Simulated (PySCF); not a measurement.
# What WP04 and PBE0 cost for C11H9N

C11H9N (SMILES c1ccc(-c2ccccn2)cc1) has 21 atoms, and is taken here as neutral and with spin multiplicity 1. An NMR calculation at the PBE0/pcSseg-1 level (249 basis functions) took 35 s in PySCF, on 2 threads of an Intel Xeon Platinum 8488C (Sapphire Rapids). Every run below took under five minutes.

Neighbour distances: C–N 1.33 to 1.34 Å, C–C 1.39 to 1.49 Å, C–H 1.09 to 1.10 Å. NMR calculations, run with PySCF 2.14.0 (with in-house routines). Settings: density fitting. Each run used 2 threads of an Intel Xeon Platinum 8488C (Sapphire Rapids).
- PBE0 (pcSseg-1, 249 functions; also field gradients): 35 s; mean C shielding 47.0 ppm, mean H shielding 23.29 ppm, HOMO–LUMO gap 5.31 eV
- WP04 (pcSseg-2, 558 functions): 2.4 min; mean C shielding 30.5 ppm, mean H shielding 23.87 ppm, HOMO–LUMO gap 4.38 eV

No ratio is drawn from the two times, since the runs differ in settings.

Times are wall-clock times, each measured once on a host shared with other jobs, which makes it rough. The results hold for the settings shown, and need not be converged.
